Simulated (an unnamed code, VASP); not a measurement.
How long does r²SCAN take for K2PtO6?

The system is a crystal of composition K2PtO6. A relaxation of cell and atoms at the r²SCAN+rVV10 level (9 atoms, 6×6×6 k mesh) finished in 62 min in VASP, with 1 MPI rank on an AMD EPYC (Zen 5).

Starting cell: 9 atoms, space group Fm-3m, edges of 5.732 Å, angles of 60°, 14.79 Å³ per atom. Relaxation of cell and atoms, run with VASP 6.6.1. Settings: plane waves to 660 eV with PAW (K_sv, O, Pt); a 6×6×6 k mesh; no spin polarisation. r²SCAN+rVV10 took 62 min with 1 MPI rank on an AMD EPYC (Zen 5). Result: relaxed volume 14.14 Å³/atom, no gap.

The time of r²SCAN+rVV10 includes a first relaxation with PBE, which took 8.5 min.

Starting cell: 9 atoms, space group Fm-3m, edges of 5.425 Å, angles of 60°, 12.55 Å³ per atom. Relaxation of cell and atoms, computed with the unnamed code. Further output: fields on a grid. Settings: plane waves to 420 eV with PAW; a 6×6×6 k mesh; no spin polarisation; PBEsol. Result: relaxed volume 14.79 Å³/atom, no gap.

Each step of the r²SCAN+rVV10 run was launched with:
    mpirun -np 1 vasp_std > vasp.out

Times are wall-clock times, each measured once on a shared host, where other jobs can slow it. The unnamed code was a development build of December 2026. The results hold for the settings shown, and need not be converged.
